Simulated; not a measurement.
# The cost of calculations on SbO4

The system is a crystal of composition SbO4. A run at the r²SCAN level (10 atoms, 8×8×4 k mesh) needed 83 s, on 1 thread of an Intel Xeon Platinum 8259CL (Cascade Lake).

Cell: 10 atoms, space group Cmmm, edges of 5.081, 5.081 and 9.179 Å, angles of 90°, 90° and 111.9°, 21.99 Å³ per atom. Single points with forces and stress, computed with an electronic-structure code. Settings: no spin polarisation. Each one ran with 1 thread of an Intel Xeon Platinum 8259CL (Cascade Lake).

| Method | Basis | k mesh | Gap (eV) | Pressure (GPa) | Largest force (eV/Å) | Wall time |
| --- | --- | --- | --- | --- | --- | --- |
| PBE | PAW, 420 eV | 6×6×4 | none | 0.0 | 0.027 | 19 s |
| r²SCAN | PAW, 500 eV | 8×8×4 | none | −3.0 | 0.780 | 83 s |

No cost ratio is given, since the runs differ in settings.

The r²SCAN run was launched with `dft run input.yaml --threads 1 --pin off --max-ram 2560MiB --backend cpu --events-out ev --progress --plain --runs-dir out`.

Times are wall-clock times, each measured once on a shared host, where other jobs can slow it. The times of the program are those of a development build of December 2026. Results belong to these settings; their convergence is not shown here.
